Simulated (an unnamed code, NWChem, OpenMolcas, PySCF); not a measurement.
C2H3S: results and run times by method

C2H3S (SMILES C=C[S-]) has 6 atoms, and is taken here with a charge of −1 and with spin multiplicity 1. A run at the CCSD(T)/def2-TZVPPD level (176 basis functions) took 32 s in the unnamed code, on 2 threads of an Arm Neoverse V1.

Neighbour distances: C–S 1.70 Å, C–C 1.34 Å, C–H 1.08 to 1.09 Å. Single points, run with OpenMolcas 26.06. Each run used 1 thread of an Arm Neoverse V2.

Method   Basis                      Energy (hartree)  Correlation energy (hartree)  HOMO–LUMO gap (eV)  Notes
PBE      6-31G (37 functions)       −475.87402        –                             3.99                also forces
HF       def2-SVP (61 functions)    −474.80054        –                             11.76               also forces
B3LYP    6-31G* (55 functions)      −476.20809        –                             5.50                Cartesian functions; also forces
PBE0     def2-SVP (61 functions)    −475.78405        –                             5.70                also forces
B2PLYP   6-311G** (80 functions)    −476.01621        –                             –                   7 frozen orbitals
CCSD(T)  ANO-XS-VDZ (37 functions)  −476.28552        −0.26304                      –                   7 frozen orbitals; DKH2; Cholesky decomposition

The highest filled level lies above zero in at least one run, where the extra charge is then held only by the finite basis.

Another geometry was used too. Neighbour distances: C–S 1.72 Å, C–C 1.35 Å, C–H 1.09 to 1.10 Å. Single points, computed with the unnamed code. Settings: def2-TZVPPD (176 functions). Hardware for each run: 2 threads of an Arm Neoverse V1.

Method     Energy (hartree)  Correlation energy (hartree)  Wall time  Notes
PBE-D4     −475.99554        –                             1.9 s
r²SCAN-D4  −476.19054        –                             4.4 s
B3LYP-D4   −476.29842        –                             2.8 s
CCSD(T)    −475.61789        −0.57299                      32 s       7 frozen orbitals

With matching settings and hardware, r²SCAN-D4 took about 2.4 times as long as PBE-D4, B3LYP-D4 about 1.5 times and CCSD(T) about 17 times.

Neighbour distances: C–S 1.70 Å, C–C 1.34 Å, C–H 1.08 to 1.09 Å. Single points, run with NWChem 7.3.0. Each run used 1 thread of an Intel Xeon Platinum 8488C (Sapphire Rapids).

Method     Basis                   Energy (hartree)  Correlation energy (hartree)  HOMO–LUMO gap (eV)  Notes
M05-D3(0)  6-31+G* (67 functions)  −476.15471        –                             4.26                Cartesian functions; also forces
MP2        STO-3G (22 functions)   −469.63442        −0.13390                      –                   7 frozen orbitals

Another geometry was used too. Neighbour distances: C–S 1.71 Å, C–C 1.34 Å, C–H 1.08 to 1.09 Å. NMR calculations, computed with PySCF 2.14.0 (with in-house routines). Settings: density fitting. Each one ran with 1 thread of an Arm Neoverse V2.

Method  Basis                     Mean C shielding (ppm)  Mean H shielding (ppm)  HOMO–LUMO gap (eV)  Notes
PW91    6-31++G** (76 functions)  77.1                    25.78                   1.99
PBE0    pcSseg-1 (73 functions)   55.5                    26.41                   5.65                also field gradients

The CCSD(T)/def2-TZVPPD run was launched with:
    dft run in.yaml --threads 2 --pin off --events-out ev --progress --plain --max-ram 4352MiB

Each time is the wall time of a single run on a host shared with other jobs, which makes it rough. The unnamed code was a development build of December 2026, and later builds may differ in speed. Unless noted, its times include a search for a lower state from other starts. The results hold for the settings shown, and need not be converged.
